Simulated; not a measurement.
# The cost of calculations on KSrI3

The system is a crystal of composition KSrI3. A relaxation of cell and atoms at the r²SCAN+rVV10 level (10 atoms, 4×4×4 k mesh) took 45 s, on 4 threads of an Intel Xeon 6975P-C (Granite Rapids). Every run below took under a minute.

Starting cell: 10 atoms, space group Pm-3m, edges of 8.930 Å, angles of 60°, 50.35 Å³ per atom. Relaxation of cell and atoms, run with an electronic-structure code. Further output: fields on a grid. Settings: plane waves to 500 eV with PAW; a 4×4×4 k mesh; no spin polarisation. r²SCAN+rVV10 took 45 s on 4 threads of an Intel Xeon 6975P-C (Granite Rapids). Result: relaxed volume 51.15 Å³/atom, gap 3.71 eV.

Starting cell: 10 atoms, space group Fm-3m, edges of 8.563 Å, angles of 60°, 44.39 Å³ per atom. Relaxation of cell and atoms, run with an electronic-structure code. Further output: fields on a grid. Settings: plane waves to 420 eV with PAW; a 4×4×4 k mesh; no spin polarisation. PBEsol took 16 s on 4 threads of an Intel Xeon 6975P-C (Granite Rapids). Result: relaxed volume 50.35 Å³/atom, gap 3.16 eV.

The r²SCAN+rVV10 run was launched with `dft run input.yaml --threads 4 --pin off --max-ram 4608MiB --backend cpu --events-out ev --progress --plain --runs-dir out`.

Each time is the wall time of a single run on a shared host, where other jobs can slow it. The times of the program are those of a development build of December 2026. Gaps are read on the k mesh, which can miss the band edges. Results belong to these settings; their convergence is not shown here.
